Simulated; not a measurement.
# Ga3Bi2As: results and run times by method

The system is a crystal of composition Ga3Bi2As. A run at the r²SCAN level (6 atoms, 12×12×4 k mesh) finished in 72 s, on 2 threads of an Arm Neoverse V1. Every run below took under five minutes.

Cell: 6 atoms, space group P3m1, edges of 4.339, 4.339 and 10.622 Å, angles of 90°, 90° and 120°, 28.86 Å³ per atom. Single points with forces and stress, run with an electronic-structure code. Settings: no spin polarisation.
- PBE (plane waves to 420 eV with PAW; 12×12×4 mesh; also bands on a path): 39 s on 2 threads of an Arm Neoverse V1; no gap, pressure 2.1 GPa, largest force 0.065 eV/Å
- PBEsol (plane waves to 420 eV with PAW; 6×6×2 mesh; also fields on a grid): 8.0 s on 4 threads of an Arm Neoverse N1; no gap, pressure −0.3 GPa, largest force 0.073 eV/Å
- r²SCAN (plane waves to 500 eV with PAW; 12×12×4 mesh; also bands on a path): 72 s on 2 threads of an Arm Neoverse V1; no gap, pressure 0.0 GPa, largest force 0.051 eV/Å

No ratio to PBE is drawn for r²SCAN, since the runs differ in settings.

The r²SCAN run was launched with `dft run input.yaml --threads 2 --pin off --max-ram 3686MiB --backend cpu --events-out ev --progress --plain --runs-dir out`.

Each time is the wall time of a single run on a host shared with other jobs, which makes it rough. The times of the program are those of a development build of December 2026. The results hold for the settings shown, and need not be converged.
